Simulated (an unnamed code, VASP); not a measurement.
GdAgSe2 at 4 levels of theory: results, times and hardware

The system is a crystal of composition GdAgSe2. A run at the PBE0 level (4 atoms, 4×4×2 k mesh) finished in 46 s in the unnamed code, on 4 threads of an Intel Xeon Platinum 8488C (Sapphire Rapids), building on an earlier run.

Cell: 4 atoms, space group P-3m1, edges of 4.110, 4.110 and 6.685 Å, angles of 90°, 90° and 120°, 24.44 Å³ per atom. Single points with forces, stress, populations and fields on a grid, computed with the unnamed code. Settings: plane waves to 420 eV with PAW; a 4×4×2 k mesh; spin-polarised. Each run used 4 threads of an Intel Xeon Platinum 8488C (Sapphire Rapids).

Method  Gap (eV)  Pressure (GPa)  Largest force (eV/Å)  Net moment (μB)  Wall time  Notes
PBE     0.80      0.9             0.048                 7.00             2.7 s
PBE0    2.18      0.6             0.165                 7.00             46 s       started from an earlier run; also DOS

No cost ratio is given, since the runs differ in settings. The gap is 1.38 eV wider with PBE0 than with PBE.

Another cell: 4 atoms, space group P-3m1, edges of 4.103, 4.103 and 6.706 Å, angles of 90°, 90° and 120°, 24.44 Å³ per atom. Single points with forces, stress and populations, run with VASP 6.6.1. Settings: spin-polarised.

Method    Basis                     k mesh  Gap (eV)  Pressure (GPa)  Largest force (eV/Å)  Net moment (μB)  Hardware                      Notes
PBEsol+U  PAW (Ag, Gd, Se), 600 eV  8×8×4   0.71      −2.3            0.144                 7.00             1 MPI rank, Intel Xeon        U = 7 eV on Gd
r²SCAN    PAW (Ag, Gd, Se), 800 eV  5×5×3   1.38      0.2             0.030                 7.00             1 MPI rank, AMD EPYC (Zen 5)  also fields on a grid

The PBE0 run was launched with:
    dft run input.yaml --threads 4 --pin off --max-ram 6144MiB --backend cpu --events-out ev --progress --plain --runs-dir out

Each time is the wall time of a single run on a host shared with other jobs, which makes it rough. The unnamed code was a development build of December 2026, and later builds may differ in speed. With spin, its times can include a search for a lower state. Gaps are read on the k mesh, which can miss the band edges. Results belong to these settings; their convergence is not shown here.
